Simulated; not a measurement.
# HfAlH4O4Cl3: results and run times by method

HfAlH4O4Cl3 has 13 atoms, and is taken here as neutral and with spin multiplicity 1. A run at the CCSD(T)/def2-TZVPP level took 29 s, on one NVIDIA H100 GPU and 2 threads of an AMD EPYC 7R13 (Zen 3).

Neighbour distances include: Hf–Cl 2.78 Å, Hf–Al 3.41 Å, Hf–O 1.91 to 2.16 Å, Al–Cl 2.11 to 2.21 Å. Single points, run with an electronic-structure code. Settings: def2-TZVPP; core potential.

| Method | Energy (hartree) | Dipole (D) | Wall time | Hardware | Notes |
| --- | --- | --- | --- | --- | --- |
| LDA | −1967.33976 | 6.09 | 2.3 s | 8 threads, Intel Xeon 6975P-C (Granite Rapids) | also forces |
| PBE-D4 | −1974.11659 | 6.01 | 2.6 s | 8 threads, Intel Xeon 6975P-C (Granite Rapids) | also forces |
| B97M-V | −1974.61024 | 5.95 | 8.2 s | 8 threads, Intel Xeon 6975P-C (Granite Rapids) | also forces |
| r²SCAN-D4 | −1974.88200 | 6.06 | 4.5 s | 8 threads, Intel Xeon 6975P-C (Granite Rapids) | also forces |
| B3LYP-D4 | −1975.21142 | 5.98 | 6.4 s | 8 threads, Intel Xeon 6975P-C (Granite Rapids) | also forces |
| PBE0-D4 | −1974.21517 | 5.99 | 6.5 s | 8 threads, Intel Xeon 6975P-C (Granite Rapids) | also forces |
| ωB97M-V | −1974.87260 | 5.93 | 12 s | 8 threads, Intel Xeon 6975P-C (Granite Rapids) | also forces |
| PBE-QIDH | −1973.75978 | – | 7.8 s | 8 threads, Intel Xeon 6975P-C (Granite Rapids) |  |
| MP2 | −1972.37717 | – | 5.5 s | 8 threads, Intel Xeon 6975P-C (Granite Rapids) |  |
| CCSD(T) | −1972.49932 | – | 29 s | 1 × NVIDIA H100 + 2 threads, AMD EPYC 7R13 (Zen 3) |  |

At the same numerical settings on the same kind of machine, r²SCAN-D4 took about 1.7 times as long as PBE-D4, and ωB97M-V about 4.7 times. No ratio to PBE-D4 is drawn for PBE-QIDH, MP2 or CCSD(T), since the runs differ in hardware or settings.

The MP2 run was launched with `dft run input.yaml --threads 8 --pin off --max-ram 18432MiB --backend cpu --events-out ev --progress --plain --runs-dir out`.

Times are wall-clock times, each measured once on a shared host, where other jobs can slow it. Other jobs may have used the GPU too. The times of the program are those of a development build of December 2026. Unless noted, its times include a search for a lower state from other starts. The results hold for the settings shown, and need not be converged.
